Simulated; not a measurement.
C3H7NO3 at 3 levels of theory: results, times and hardware

C3H7NO3 (SMILES NCCO.O=C=O) has 14 atoms, and is taken here as neutral and with spin multiplicity 1. A geometry optimisation at the PBE0-D4/def2-TZVP level (259 basis functions) took 2.5 min, on 4 threads of an Arm Neoverse N1.

Neighbour distances at the start include: C–O 1.17 to 1.41 Å, C–N 1.47 Å, C–C 1.54 Å, O–H 0.99 Å. No bond of normal length joins C2H7NO and CO2, which come within 2.64 Å. Geometry optimisations, run with an electronic-structure code.

Method   Basis                      Energy (hartree)  Dipole (D)  Wall time  Hardware
PBE-D4   def2-SVP (133 functions)   −398.24527        3.65        12 s       4 threads, Arm Neoverse V1
HF       6-31G* (119 functions)     −396.73926        3.73        42 s       4 threads, Arm Neoverse V1
PBE0-D4  def2-TZVP (259 functions)  −398.71268        3.47        2.5 min    4 threads, Arm Neoverse N1

No ratio to PBE-D4/def2-SVP is drawn for PBE0-D4/def2-TZVP, since the runs differ in hardware and settings.

The PBE0-D4/def2-TZVP run was launched with:
    dft run input.yaml --threads 4 --pin off --max-ram 10240MiB --backend cpu --events-out ev --progress --plain --runs-dir out

Times are wall-clock times, each measured once on a host shared with other jobs, which makes it rough. The times of the program are those of a development build of December 2026. Unless noted, its times include a search for a lower state from other starts. Results belong to these settings; their convergence is not shown here.
